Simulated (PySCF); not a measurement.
What PBE0 and B3LYP cost for C5HN3O

C5HN3O (SMILES N#Cc1ncoc1C#N) has 10 atoms, and is taken here as neutral and with spin multiplicity 1. An NMR calculation at the B3LYP/pcSseg-1 level (158 basis functions) needed 15 s in PySCF, on 1 thread of an Arm Neoverse V2. Every run below took under a minute.

Neighbour distances: C–O 1.33 to 1.35 Å, C–N 1.14 to 1.36 Å, C–C 1.39 to 1.41 Å, C–H 1.07 Å. NMR calculations with field gradients, run with PySCF 2.14.0 (with in-house routines). Settings: pcSseg-1 (158 functions); density fitting. Each one ran with 1 thread of an Arm Neoverse V2.

Method  Mean C shielding (ppm)  Mean H shielding (ppm)  HOMO–LUMO gap (eV)  Wall time  Notes
B3LYP   50.3                    24.13                   5.26                15 s
PBE0    55.3                    23.93                   5.66                19 s       also fields on a grid

No ratio is drawn from the two times, since the runs differ in settings.

Times are wall-clock times, each measured once on a shared host, where other jobs can slow it. Results belong to these settings; their convergence is not shown here.
